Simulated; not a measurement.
# The cost of calculations on Ru36C5NH5

The system is a slab of composition Ru36C5NH5. A run at the r²SCAN level (47 atoms, 4×4×1 k mesh) needed 12 s, on one NVIDIA H100 GPU and 4 threads of an AMD EPYC 7R13 (Zen 3). Every run below took under a minute.

Cell: 47 atoms, edges of 8.100, 8.100 and 22.915 Å, angles of 90°, 90° and 60°. Single points with forces, computed with an electronic-structure code. Settings: a 4×4×1 k mesh; no spin polarisation. Each run used one NVIDIA H100 GPU and 4 threads of an AMD EPYC 7R13 (Zen 3).
- PBE (plane waves to 420 eV with PAW): 5.8 s; no gap, largest force 0.718 eV/Å
- revPBE-D3(BJ) (plane waves to 420 eV with PAW): 7.5 s; no gap, largest force 0.603 eV/Å
- r²SCAN (plane waves to 500 eV with PAW): 12 s; no gap, largest force 0.749 eV/Å

No ratio to PBE is drawn for r²SCAN, since the runs differ in settings. The forces show that the atoms are well away from equilibrium.

Times are wall-clock times, each measured once on a shared host, where other jobs can slow it. Other jobs may have used the GPU too. The program was a development build of December 2026, and later builds may differ in speed. The results hold for the settings shown, and need not be converged.
